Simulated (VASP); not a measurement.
# Timings for PbC: PBE and HSE06

The system is a slab of composition PbC. A run at the HSE06-D3(BJ) level (2 atoms, 9×9×1 k mesh) took 12 min in VASP, with 4 MPI ranks on an Intel Xeon Platinum 8375C (Ice Lake).

Cell: 2 atoms, edges of 3.749, 3.749 and 28.000 Å, angles of 90°, 90° and 120°. Single points with forces and stress, run with VASP 6.6.1. Settings: plane waves to 520 eV with PAW (C, Pb_d); no spin polarisation.

| Method | k mesh | Gap (eV) | Largest force (eV/Å) | Wall time | Hardware | Notes |
| --- | --- | --- | --- | --- | --- | --- |
| PBE-D3(BJ) | 15×15×1 | none | 0.001 | 6.6 min | 1 MPI rank, Intel Xeon Platinum 8488C (Sapphire Rapids) | also fields on a grid |
| HSE06-D3(BJ) | 9×9×1 | 0.31 | 0.232 | 12 min | 4 MPI ranks, Intel Xeon Platinum 8375C (Ice Lake) |  |

No cost ratio is given, since the runs differ in hardware and settings. The time of HSE06-D3(BJ) includes a first step with PBE, which took 36 s.

Each step of the HSE06-D3(BJ) run was launched with `mpirun -np 4 vasp_std > vasp.out`.

Times are wall-clock times, each measured once on a host shared with other jobs, which makes it rough. Gaps lie between the cell's highest filled and lowest empty level on the k mesh. The results hold for the settings shown, and need not be converged.
